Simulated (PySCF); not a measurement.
How long does B3LYP take for CH8B3NO?

CH8B3NO (SMILES BNCBOB) has 14 atoms, and is taken here as neutral and with spin multiplicity 1. An NMR calculation at the B3LYP/pcSseg-1 level (142 basis functions) needed 13 s in PySCF, on 1 thread of an Arm Neoverse V2.

Neighbour distances include: C–N 1.45 Å, B–O 1.33 to 1.34 Å, B–N 1.39 Å, B–C 1.58 Å. NMR calculations, computed with PySCF 2.14.0 (with in-house routines). Settings: pcSseg-1 (142 functions); density fitting.

Method  Mean C shielding (ppm)  Mean H shielding (ppm)  HOMO–LUMO gap (eV)  Wall time  Hardware
BP86    130.1                   26.63                   4.79                16 s       1 thread, Arm Neoverse V2
PBE     130.2                   26.53                   4.73                17 s       1 thread, Arm Neoverse V2
B3LYP   131.1                   26.92                   6.53                13 s       1 thread, Arm Neoverse V2
PBE0    136.9                   26.72                   7.00                9.9 s      1 thread, Arm Neoverse V1

At the same numerical settings on the same kind of machine, B3LYP took about 0.74 times as long as PBE. A ratio under one can come from fewer iterations or a quieter host. No ratio to PBE is drawn for PBE0, since the runs differ in hardware.

Times are wall-clock times, each measured once on a host shared with other jobs, which makes it rough. The results hold for the settings shown, and need not be converged.
